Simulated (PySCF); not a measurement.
# C4H4F3N: results and run times by method

C4H4F3N (SMILES [H]N=CC=C(F)C(F)F) has 12 atoms, and is taken here as neutral and with spin multiplicity 1. An NMR calculation at the PBE0/pcSseg-1 level (156 basis functions) took 15 s in PySCF, on 1 thread of an Arm Neoverse V2. Every run below took under a minute.

Neighbour distances include: C–F 1.34 to 1.36 Å, C–N 1.26 Å, C–C 1.33 to 1.51 Å, N–H 1.02 Å. NMR calculations, computed with PySCF 2.14.0 (with in-house routines). Settings: density fitting. Each one ran with 1 thread of an Arm Neoverse V2.

| Method | Basis | Mean C shielding (ppm) | Mean H shielding (ppm) | HOMO–LUMO gap (eV) | Wall time | Notes |
| --- | --- | --- | --- | --- | --- | --- |
| HCTH407 | cc-pVDZ (132 functions) | 62.2 | 23.86 | 3.47 | 17 s |  |
| PBE0 | pcSseg-1 (156 functions) | 44.2 | 23.62 | 5.92 | 15 s | also field gradients |

No cost ratio is given, since the runs differ in settings.

Times are wall-clock times, each measured once on a shared host, where other jobs can slow it. Results belong to these settings; their convergence is not shown here.
